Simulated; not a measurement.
# What BLYP and CCSD(T) cost for C3H10NNb

C3H10NNb (SMILES [CH3][Nb]([CH3])([CH3])=[NH]) has 15 atoms, and is taken here as neutral and with spin multiplicity 1. A run at the CCSD(T)/def2-SVP level (137 basis functions) took 24 s, on 4 threads of an AMD EPYC 7R43 (Zen 3). Every run below took under a minute.

Neighbour distances: Nb–N 1.74 Å, Nb–C 2.16 Å, N–H 1.01 Å, C–H 1.09 to 1.10 Å. Single points, run with an electronic-structure code. Settings: core potential. Hardware for each run: 4 threads of an AMD EPYC 7R43 (Zen 3).

| Method | Basis | Energy (hartree) | Correlation energy (hartree) | HOMO–LUMO gap (eV) | Dipole (D) | Wall time | Notes |
| --- | --- | --- | --- | --- | --- | --- | --- |
| BLYP-D4 | def2-TZVPP (320 functions) | −232.07464 | – | 4.07 | – | 3.0 s |  |
| revPBE-D4 | def2-TZVPP (320 functions) | −232.19613 | – | 4.16 | – | 2.7 s |  |
| B97M-V | def2-TZVPP (320 functions) | −232.16461 | – | 4.55 | – | 11 s |  |
| r²SCAN-D4 | def2-TZVPP (320 functions) | −232.09127 | – | 4.53 | 0.55 | 5.5 s | also forces |
| HSE06-D4 | def2-TZVPP (320 functions) | −231.92347 | – | 5.50 | – | 4.2 s |  |
| LC-ωPBE | def2-TZVPP (320 functions) | −232.05016 | – | 11.35 | – | 3.6 s |  |
| PBE0-D4 | def2-TZVPP (320 functions) | −231.93551 | – | 6.28 | – | 4.0 s |  |
| PBE-QIDH | def2-TZVPP (320 functions) | −231.84366 | – | – | – | 9.0 s | 4 frozen orbitals |
| MP2 | def2-TZVPP (320 functions) | −231.54286 | −1.24275 | – | – | 6.5 s | 4 frozen orbitals |
| RPA@PBE | def2-TZVPP (320 functions) | −232.18100 | −1.95120 | – | – | 11 s | 4 frozen orbitals |
| CCSD(T) | def2-SVP (137 functions) | −231.11472 | −1.03601 | – | – | 24 s | 4 frozen orbitals |

On like hardware and at like settings, PBE-QIDH/def2-TZVPP took about 3.0 times as long as BLYP-D4/def2-TZVPP, MP2/def2-TZVPP about 2.2 times and RPA@PBE/def2-TZVPP about 3.7 times. No ratio to BLYP-D4/def2-TZVPP is drawn for r²SCAN-D4/def2-TZVPP or CCSD(T)/def2-SVP, since the runs differ in settings.

The CCSD(T)/def2-SVP run was launched with `dft run in.yaml --threads 4 --pin off --events-out ev --progress --plain --max-ram 11315MiB`.

Times are wall-clock times, each measured once on a host shared with other jobs, which makes it rough. The program was a development build of December 2026, and later builds may differ in speed. Unless noted, its times include a search for a lower state from other starts. Results belong to these settings; their convergence is not shown here.
